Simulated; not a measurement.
# Timings for MgCu2SiS4: PBE and r²SCAN

The system is a crystal of composition MgCu2SiS4. A run at the r²SCAN level (16 atoms, 4×5×5 k mesh) finished in 2.4 min, on 1 thread of an Intel Xeon Platinum 8488C (Sapphire Rapids).

Cell: 16 atoms, space group Pmn2_1, edges of 7.567, 6.458 and 6.204 Å, angles of 90°, 18.95 Å³ per atom. Single points with forces, stress, populations and field gradients, computed with an electronic-structure code. Settings: a 4×5×5 k mesh; no spin polarisation. Each one ran with 1 thread of an Intel Xeon Platinum 8488C (Sapphire Rapids).

| Method | Basis | Gap (eV) | Pressure (GPa) | Largest force (eV/Å) | Wall time | Notes |
| --- | --- | --- | --- | --- | --- | --- |
| PBE | PAW, 420 eV | 1.65 | 0.5 | 0.056 | 80 s |  |
| r²SCAN | PAW, 500 eV | 2.10 | −1.4 | 0.127 | 2.4 min | also fields on a grid |

No cost ratio is given, since the runs differ in settings.

The r²SCAN run was launched with `dft run input.yaml --threads 1 --pin off --max-ram 2560MiB --backend cpu --events-out ev --progress --plain --runs-dir out`.

Each time is the wall time of a single run on a shared host, where other jobs can slow it. The program was a development build of December 2026, and later builds may differ in speed. Gaps are read on the k mesh, which can miss the band edges. The results hold for the settings shown, and need not be converged.
